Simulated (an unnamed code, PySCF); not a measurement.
# C4H7FS at 4 levels of theory: results, times and hardware

C4H7FS (SMILES FC1CCSC1) has 13 atoms, and is taken here as neutral and with spin multiplicity 1. A run at the CCSD(T)/def2-SVP level (123 basis functions) needed 19 s in the unnamed code, on 2 threads of an Arm Neoverse V2.

Neighbour distances: C–S 1.85 Å, C–F 1.39 Å, C–C 1.52 to 1.53 Å, C–H 1.10 Å. Single points, run with the unnamed code. Each one ran with 2 threads of an Arm Neoverse V2.
- MP2 (def2-TZVPP, 295 functions; 10 frozen orbitals): 8.1 s; energy −653.72878 hartree, correlation energy −1.10012 hartree
- CCSD(T) (def2-SVP, 123 functions; 10 frozen orbitals): 19 s; energy −653.14812 hartree, correlation energy −0.95607 hartree

No ratio is drawn from the two times, since the runs differ in settings.

Another geometry was used too. Neighbour distances: C–S 1.82 to 1.84 Å, C–F 1.38 Å, C–C 1.52 to 1.53 Å, C–H 1.09 to 1.10 Å. TDDFT calculation with polarisability, computed with PySCF 2.14.0 (with in-house routines). Settings: def2-SVPD (186 functions); density fitting; PBE0 (6 singlets and 2 triplets). Result: lowest singlet excitation 5.16 eV, HOMO–LUMO gap 6.78 eV.

Another geometry was used too. Neighbour distances: C–S 1.82 to 1.83 Å, C–F 1.38 Å, C–C 1.52 to 1.53 Å, C–H 1.09 to 1.10 Å. Single point, computed with the unnamed code. Settings: def2-SVP (123 functions); no search from other starts. r²SCAN-D4 took 2.2 s on 2 threads of an Arm Neoverse V2. Result: energy −654.19066 hartree.

The CCSD(T)/def2-SVP run was launched with `dft run input.yaml --threads 2 --pin off --max-ram 4350MiB --events-out events.jsonl --progress --plain --runs-dir runs`.

Each time is the wall time of a single run on a host shared with other jobs, which makes it rough. The unnamed code was a development build of December 2026, and later builds may differ in speed. Unless noted, its times include a search for a lower state from other starts. The results hold for the settings shown, and need not be converged.
